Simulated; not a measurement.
# How long does CCSD(T) take for C3HF?

C3HF has 5 atoms, and is taken here as neutral and with spin multiplicity 1. A run at the CCSD(T)/def2-TZVPP level (138 basis functions) finished in 5.5 s, on 2 threads of an Intel Xeon 6975P-C (Granite Rapids). Every run below took under ten seconds.

Neighbour distances: C–C 1.28 to 1.29 Å, F–H 0.94 Å. No bond of normal length joins HF and C3, which come within 1.90 Å. Single points, computed with an electronic-structure code. Settings: def2-TZVPP (138 functions). Hardware for each run: 2 threads of an Intel Xeon 6975P-C (Granite Rapids).

| Method | Energy (hartree) | Correlation energy (hartree) | HOMO–LUMO gap (eV) | Wall time | Notes |
| --- | --- | --- | --- | --- | --- |
| PBE-D4 | −214.34293 | – | – | 0.60 s |  |
| r²SCAN-D4 | −214.46540 | – | – | 0.90 s |  |
| B3LYP-D4 | −214.59479 | – | – | 0.65 s |  |
| PBE0-D4 | −214.33681 | – | 5.12 | 0.70 s |  |
| ωB97M-V | −214.52157 | – | – | 1.6 s |  |
| CCSD(T) | −214.18754 | −0.72478 | – | 5.5 s | 4 frozen orbitals |

On like hardware and at like settings, CCSD(T) took about 3.4 times as long as ωB97M-V.

The CCSD(T) run was launched with `dft run in.yaml --threads 2 --pin off --events-out ev --progress --plain --max-ram 4352MiB`.

Each time is the wall time of a single run on a shared host, where other jobs can slow it. The program was a development build of December 2026, and later builds may differ in speed. Unless noted, its times include a search for a lower state from other starts. Results belong to these settings; their convergence is not shown here.
